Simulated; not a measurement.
# The cost of calculations on CH3ClSi2

CH3ClSi2 has 7 atoms, and is taken here as neutral and with spin multiplicity 1. A run at the CCSD(T)/def2-TZVPP level (199 basis functions) needed 62 s, on 2 threads of an Arm Neoverse V2.

Neighbour distances include: Si–Si 2.42 Å, C–Cl 1.77 Å, Si–C 1.90 Å, Si–H 1.71 to 1.72 Å. Single points, run with an electronic-structure code. Settings: def2-TZVPP (199 functions). Each one ran with 2 threads of an Arm Neoverse V2.
- PBE-D4: 3.0 s; energy −1078.54163 hartree
- r²SCAN-D4: 7.5 s; energy −1078.95591 hartree
- B3LYP-D4: 4.0 s; energy −1079.12905 hartree
- PBE0-D4: 4.5 s; energy −1078.62988 hartree, HOMO–LUMO gap 4.25 eV
- ωB97M-V: 13 s; energy −1078.98615 hartree
- CCSD(T) (16 frozen orbitals): 62 s; energy −1077.58953 hartree, correlation energy −0.66570 hartree

On like hardware and at like settings, r²SCAN-D4 took about 2.5 times as long as PBE-D4, ωB97M-V about 4.3 times and CCSD(T) about 20 times.

The CCSD(T) run was launched with `dft run in.yaml --threads 2 --pin off --events-out ev --progress --plain --max-ram 4352MiB`.

Each time is the wall time of a single run on a host shared with other jobs, which makes it rough. The times of the program are those of a development build of December 2026. Unless noted, its times include a search for a lower state from other starts. Results belong to these settings; their convergence is not shown here.
